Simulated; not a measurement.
# BSiH3SeCl: results and run times by method

BSiH3SeCl (SMILES [BH3-]Cl.[Si][Se]) has 7 atoms, and is taken here with a charge of −1 and with spin multiplicity 1. A run at the B2PLYP/aug-cc-pVDZ level (140 basis functions) needed 26 s, on 1 thread of an Intel Xeon at 2.5 GHz (Skylake/Cascade Lake).

Neighbour distances: Si–Se 2.16 Å, B–Cl 1.83 Å, B–H 1.19 to 1.28 Å. No bond of normal length joins SiSe and BH3Cl, which come within 1.91 Å. Single points, run with an electronic-structure code. Each run used 1 thread of an Intel Xeon at 2.5 GHz (Skylake/Cascade Lake).

| Method | Basis | Energy (hartree) | Wall time | Notes |
| --- | --- | --- | --- | --- |
| PBE-D3(BJ) | def2-SVP (97 functions) | −3176.71087 | 4.2 s |  |
| B3LYP | aug-cc-pVDZ (140 functions) | −3178.07014 | 14 s |  |
| CAM-B3LYP-D3(BJ)-ATM | aug-cc-pVDZ (140 functions) | −3178.11267 | 17 s |  |
| ωB97M-V | aug-cc-pVDZ (140 functions) | −3177.79426 | 42 s |  |
| B2PLYP | aug-cc-pVDZ (140 functions) | −3177.27115 | 26 s | 20 frozen orbitals |

With matching settings and hardware, B2PLYP/aug-cc-pVDZ took about 1.9 times as long as B3LYP/aug-cc-pVDZ.

The B2PLYP/aug-cc-pVDZ run was launched with `dft run run.yaml --threads 1 --pin off --max-ram 2610MiB --events-out events.jsonl --progress --plain --runs-dir runs`.

Times are wall-clock times, each measured once on a shared host, where other jobs can slow it. The times of the program are those of a development build of December 2026. Unless noted, its times include a search for a lower state from other starts. The results hold for the settings shown, and need not be converged.
